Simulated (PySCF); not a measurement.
# C4H9 at 5 levels of theory: results, times and hardware

C4H9 has 13 atoms, and is taken here with a charge of +1 and with spin multiplicity 1. A run at the PBE0-D3(BJ)/def2-TZVP level (178 basis functions) finished in 2.5 s in PySCF, on 1 thread of an AMD EPYC 9R45 (Zen 5). Every run below took under a minute.

Neighbour distances: C–C 1.40 to 1.48 Å, C–H 1.10 to 1.32 Å. Single points, run with PySCF 2.14.0 (with in-house routines). Settings: def2-TZVP (178 functions); density fitting. Each one ran with 1 thread of an AMD EPYC 9R45 (Zen 5).

| Method | Energy (hartree) | HOMO–LUMO gap (eV) | Wall time |
| --- | --- | --- | --- |
| M06-L | −157.55905 | 6.31 | 10 s |
| HF | −156.47384 | 15.82 | 0.87 s |
| CAM-B3LYP-D3(BJ) | −157.48466 | 10.81 | 3.1 s |
| PBE0-D3(BJ) | −157.38730 | 8.19 | 2.5 s |
| ωB97X-D3(BJ) | −157.67206 | 12.96 | 3.2 s |

No ratio to M06-L is drawn for CAM-B3LYP-D3(BJ), PBE0-D3(BJ) or ωB97X-D3(BJ), since the runs differ in settings.

Times are wall-clock times, each measured once on a host shared with other jobs, which makes it rough. Results belong to these settings; their convergence is not shown here.
